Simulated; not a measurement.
# C3H9NOSi2 at 3 levels of theory: results, times and hardware

C3H9NOSi2 (SMILES C=C[SiH2]N[SiH2]C=O) has 16 atoms, and is taken here as neutral and with spin multiplicity 1. A run at the CCSD(T)/def2-SVP level (151 basis functions) needed 51 s, on 2 threads of an Arm Neoverse V2.

Neighbour distances include: Si–N 1.74 to 1.75 Å, Si–C 1.87 to 1.93 Å, C–O 1.21 Å, C–C 1.34 Å. Single points, run with an electronic-structure code. Each one ran with 2 threads of an Arm Neoverse V2.

| Method | Basis | Energy (hartree) | Correlation energy (hartree) | Wall time | Notes |
| --- | --- | --- | --- | --- | --- |
| MP2 | def2-TZVPP (365 functions) | −827.31981 | −1.16074 | 18 s | 15 frozen orbitals |
| CCSD(T) | def2-SVP (151 functions) | −826.70072 | −1.04189 | 51 s | 15 frozen orbitals |

No ratio is drawn from the two times, since the runs differ in settings.

Another geometry was used too. Neighbour distances include: Si–N 1.73 to 1.74 Å, Si–C 1.88 to 1.91 Å, C–O 1.20 Å, C–C 1.32 Å. Single point, run with an electronic-structure code. Settings: def2-SVP (151 functions); no search from other starts. r²SCAN-D4 took 3.3 s on 2 threads of an Arm Neoverse V2. Result: energy −828.12174 hartree, HOMO–LUMO gap 3.16 eV.

The CCSD(T)/def2-SVP run was launched with `dft run input.yaml --threads 2 --pin off --max-ram 5220MiB --events-out events.jsonl --progress --plain --runs-dir runs`.

Times are wall-clock times, each measured once on a shared host, where other jobs can slow it. The times of the program are those of a development build of December 2026. Unless noted, its times include a search for a lower state from other starts. Results belong to these settings; their convergence is not shown here.
